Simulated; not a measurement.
# The cost of calculations on CH4NO

CH4NO (SMILES CN[O-]) has 7 atoms, and is taken here with a charge of −1 and with spin multiplicity 1. A run at the r²SCAN-D4/def2-SVPD level (95 basis functions) took 4.8 s, on 1 thread of an AMD EPYC (Zen 3). Every run below took under ten seconds.

Neighbour distances: N–O 1.41 Å, C–N 1.46 Å, N–H 1.04 Å, C–H 1.09 to 1.11 Å. Single points, computed with an electronic-structure code. Each one ran with 1 thread of an AMD EPYC (Zen 3).
- r²SCAN-D4 (def2-SVPD, 95 functions; no search from other starts): 4.8 s; energy −170.19449 hartree
- HF (STO-3G, 19 functions): 0.49 s; energy −167.00596 hartree

No cost ratio is given, since the runs differ in settings. A busy host probably lengthened the run of r²SCAN-D4/def2-SVPD.

The r²SCAN-D4/def2-SVPD run was launched with `dft run input.yaml --threads 1 --pin off --max-ram 2610MiB --events-out events.jsonl --progress --plain --runs-dir runs`.

Times are wall-clock times, each measured once on a shared host, where other jobs can slow it. The program was a development build of December 2026, and later builds may differ in speed. Unless noted, its times include a search for a lower state from other starts. Results belong to these settings; their convergence is not shown here.
